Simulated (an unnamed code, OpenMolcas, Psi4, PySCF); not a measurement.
# WOCl4 at 20 levels of theory: results, times and hardware

WOCl4 (SMILES [O]=[W]([Cl])([Cl])([Cl])[Cl]) has 6 atoms, and is taken here as neutral and with spin multiplicity 1. A run at the CCSD(T)/def2-TZVPP level (255 basis functions) took 13 s in the unnamed code, on one NVIDIA H100 GPU and 2 threads of an AMD EPYC 7R13 (Zen 3).

Neighbour distances: W–Cl 2.29 Å, W–O 1.67 Å. Single points, computed with the unnamed code. Settings: core potential.

| Method | Basis | Energy (hartree) | Correlation energy (hartree) | HOMO–LUMO gap (eV) | Dipole (D) | Wall time | Hardware | Notes |
| --- | --- | --- | --- | --- | --- | --- | --- | --- |
| LDA | def2-TZVPP (255 functions) | −1976.92790 | – | 2.06 | – | 2.8 s | 2 threads, AMD EPYC 7R13 (Zen 3) |  |
| BLYP-D4 | def2-TZVPP (255 functions) | −1983.47738 | – | 2.08 | – | 4.6 s | 2 threads, AMD EPYC 7R13 (Zen 3) |  |
| B97M-V | def2-TZVPP (255 functions) | −1982.97981 | – | 2.53 | – | 16 s | 2 threads, AMD EPYC 7R13 (Zen 3) |  |
| r²SCAN-D4 | def2-TZVPP (255 functions) | −1983.37134 | – | 2.42 | 0.58 | 11 s | 2 threads, AMD EPYC 7R13 (Zen 3) | also forces |
| CAM-B3LYP-D4 | def2-TZVPP (255 functions) | −1983.44536 | – | 6.31 | – | 11 s | 2 threads, AMD EPYC 7R13 (Zen 3) |  |
| HSE06-D4 | def2-TZVPP (255 functions) | −1982.74755 | – | 3.25 | – | 10 s | 2 threads, AMD EPYC 7R13 (Zen 3) |  |
| PBE0-D4 | def2-TZVPP (255 functions) | −1982.78158 | – | 4.02 | – | 9.0 s | 2 threads, AMD EPYC 7R13 (Zen 3) |  |
| B2PLYP | def2-TZVPP (255 functions) | −1982.79623 | – | – | – | 15 s | 2 threads, AMD EPYC 7R13 (Zen 3) | 21 frozen orbitals |
| MP2 | def2-QZVPP (418 functions) | −1981.27409 | −1.68351 | – | – | 11 s | 1 × NVIDIA H100 + 2 threads, AMD EPYC 7R13 (Zen 3) | 21 frozen orbitals |
| RPA@PBE | def2-TZVPP (255 functions) | −1981.69283 | −2.26557 | – | – | 16 s | 2 threads, AMD EPYC 7R13 (Zen 3) | 21 frozen orbitals |
| CCSD(T) | def2-TZVPP (255 functions) | −1981.13061 | −1.59609 | – | – | 13 s | 1 × NVIDIA H100 + 2 threads, AMD EPYC 7R13 (Zen 3) | 21 frozen orbitals |

With matching settings and hardware, PBE0-D4/def2-TZVPP took about 3.3 times as long as LDA/def2-TZVPP, B2PLYP/def2-TZVPP about 5.4 times and RPA@PBE/def2-TZVPP about 5.6 times. No ratio to LDA/def2-TZVPP is drawn for r²SCAN-D4/def2-TZVPP, MP2/def2-QZVPP or CCSD(T)/def2-TZVPP, since the runs differ in hardware or settings.

Neighbour distances: W–Cl 2.29 Å, W–O 1.67 Å. Single points, run with Psi4 1.11. Settings: def2-SVP (118 functions); core potential.

| Method | Energy (hartree) | Correlation energy (hartree) | HOMO–LUMO gap (eV) | Dipole (D) | Hardware | Notes |
| --- | --- | --- | --- | --- | --- | --- |
| PBE | −1981.95358 | – | 2.09 | 0.61 | 1 thread, Intel Xeon Platinum 8259CL (Cascade Lake) |  |
| r²SCAN | −1982.62388 | – | 2.34 | 0.57 | 1 thread, Intel Xeon Platinum 8259CL (Cascade Lake) | also forces |
| HF | −1978.76638 | – | 10.30 | 0.77 | 1 thread, Intel Xeon 6975P-C (Granite Rapids) |  |
| PBE0 | −1982.01908 | – | 3.94 | 0.62 | 1 thread, Intel Xeon Platinum 8259CL (Cascade Lake) | also forces |
| B2PLYP | −1981.91204 | – | – | – | 1 thread, AMD EPYC 7R43 (Zen 3) | 21 frozen orbitals; density fitting for correlation |
| MP2 | −1979.89315 | −1.12677 | – | – | 1 thread, Intel Xeon 6975P-C (Granite Rapids) | 21 frozen orbitals |
| MP3 | −1979.82578 | −1.05940 | – | – | 1 thread, AMD EPYC 7R43 (Zen 3) | 21 frozen orbitals |
| CCSD | −1979.86518 | −1.09880 | – | – | 1 thread, Intel Xeon 6975P-C (Granite Rapids) | 21 frozen orbitals |

MP2 gives 103 % of the correlation energy of CCSD.

The geometry is the same as just above. Single points, run with PySCF 2.14.0. Settings: density fitting; core potential. Hardware for each run: 2 threads of an Intel Xeon at 2.5 GHz (Skylake/Cascade Lake).

| Method | Basis | Energy (hartree) | Correlation energy (hartree) | HOMO–LUMO gap (eV) | Dipole (D) | Notes |
| --- | --- | --- | --- | --- | --- | --- |
| PBE-D4 | def2-TZVPP (255 functions) | −1982.71771 | – | 2.12 | 0.58 |  |
| r²SCAN-D4 | def2-TZVPP (255 functions) | −1983.37159 | – | 2.42 | 0.58 |  |
| PBE0-D4 | def2-TZVPP (255 functions) | −1982.78160 | – | 4.02 | 0.61 |  |
| PBE-QIDH | def2-TZVPP (255 functions) | −1982.33319 | – | – | – | 21 frozen orbitals |
| MP2 | def2-QZVPP (418 functions) | −1981.27341 | −1.68304 | – | – | 21 frozen orbitals |
| CCSD(T) | def2-SVP (118 functions) | −1979.91730 | −1.15116 | – | – | 21 frozen orbitals |

The geometry is the same as just above. Single points, run with OpenMolcas 26.06. Settings: def2-SVP (118 functions); core potential. Hardware for each run: 1 thread of an Arm Neoverse V2.

| Method | Energy (hartree) | Correlation energy (hartree) | HOMO–LUMO gap (eV) | Dipole (D) | Notes |
| --- | --- | --- | --- | --- | --- |
| PBE | −1981.95358 | – | 2.09 | 0.61 | also forces |
| r²SCAN | −1982.62403 | – | 2.34 | 0.57 | also forces |
| HF | −1978.76638 | – | 10.30 | 0.77 | also forces |
| B3LYP | −1982.78597 | – | 3.53 | 0.68 | also forces |
| B2PLYP | −1981.91195 | – | – | – | 21 frozen orbitals |
| MP2 | −1979.89315 | −1.12677 | – | – | 21 frozen orbitals |

The CCSD(T)/def2-TZVPP run was launched with `dft run in.yaml --threads 2 --pin off --events-out ev --progress --plain --max-ram 32768MiB --backend cuda --devices 0, --max-vram 18GiB`.

Times are wall-clock times, each measured once on a shared host, where other jobs can slow it. Other jobs may have used the GPU too. The unnamed code was a development build of December 2026, and later builds may differ in speed. Unless noted, its times include a search for a lower state from other starts. The results hold for the settings shown, and need not be converged.
